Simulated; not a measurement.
# What r²SCAN and CCSD(T) cost for C4H9NSi

C4H9NSi (SMILES CC(C)([SiH3])C#N) has 15 atoms, and is taken here as neutral and with spin multiplicity 1. A run at the CCSD(T)/def2-SVP level (133 basis functions) took 9.9 s, on 2 threads of an Intel Xeon 6975P-C (Granite Rapids). Every run below took under a minute.

Neighbour distances include: Si–C 1.92 Å, C–N 1.16 Å, C–C 1.46 to 1.54 Å, Si–H 1.49 Å. Single points, run with an electronic-structure code. Hardware for each run: 2 threads of an Intel Xeon 6975P-C (Granite Rapids).

| Method | Basis | Energy (hartree) | Correlation energy (hartree) | Wall time | Notes |
| --- | --- | --- | --- | --- | --- |
| MP2 | def2-TZVPP (323 functions) | −501.16598 | −0.99229 | 7.8 s | 10 frozen orbitals |
| CCSD(T) | def2-SVP (133 functions) | −500.74417 | −0.90833 | 9.9 s | 10 frozen orbitals |

No ratio is drawn from the two times, since the runs differ in settings.

Another geometry was used too. Neighbour distances include: Si–C 1.93 Å, C–N 1.15 Å, C–C 1.44 to 1.53 Å, Si–H 1.46 Å. Single point, run with an electronic-structure code. Settings: def2-SVP (133 functions); no search from other starts. r²SCAN-D4 took 1.4 s on 2 threads of an Intel Xeon 6975P-C (Granite Rapids). Result: energy −501.65809 hartree, HOMO–LUMO gap 7.19 eV.

The CCSD(T)/def2-SVP run was launched with `dft run input.yaml --threads 2 --pin off --max-ram 5220MiB --events-out events.jsonl --progress --plain --runs-dir runs`.

Each time is the wall time of a single run on a host shared with other jobs, which makes it rough. The program was a development build of December 2026, and later builds may differ in speed. Unless noted, its times include a search for a lower state from other starts. Results belong to these settings; their convergence is not shown here.
